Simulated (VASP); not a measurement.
# What PBE and r²SCAN cost for H2S

The system is a periodic cell of composition H2S. A run at the r²SCAN level (3 atoms, 1×1×1 k mesh) took 8.2 min in VASP, with 1 MPI rank on an AMD EPYC (Zen 5).

Starting cell: 3 atoms, edges of 15.000, 15.500 and 16.000 Å, angles of 90°. Relaxations of the atoms, run with VASP 6.6.1. Settings: plane waves to 450 eV with PAW (H, S); a 1×1×1 k mesh; no spin polarisation; symmetry off.

| Method | Gap (eV) | Wall time | Hardware |
| --- | --- | --- | --- |
| PBE | 5.40 | 18 min | 1 MPI rank, Intel Xeon |
| PBEsol | 5.44 | 14 min | 1 MPI rank, AMD EPYC (Zen 5) |

No ratio is drawn from the two times, since the runs differ in hardware.

Cell: 3 atoms, edges of 15.000, 15.500 and 16.000 Å, angles of 90°. Its atoms' positions may differ from those above. Single point with forces and stress, run with VASP 6.6.1. Settings: plane waves to 440 eV with PAW (H, S); a 1×1×1 k mesh; no spin polarisation; symmetry off. r²SCAN took 8.2 min with 1 MPI rank on an AMD EPYC (Zen 5). Result: gap 6.28 eV, largest force 0.048 eV/Å.

The time of r²SCAN includes a first step with PBE, which took 2.4 min.

Each step of the r²SCAN run was launched with `mpirun -np 1 vasp_gam > vasp.out`.

Each time is the wall time of a single run on a shared host, where other jobs can slow it. Gaps lie between the cell's highest filled and lowest empty level on the k mesh. The results hold for the settings shown, and need not be converged.
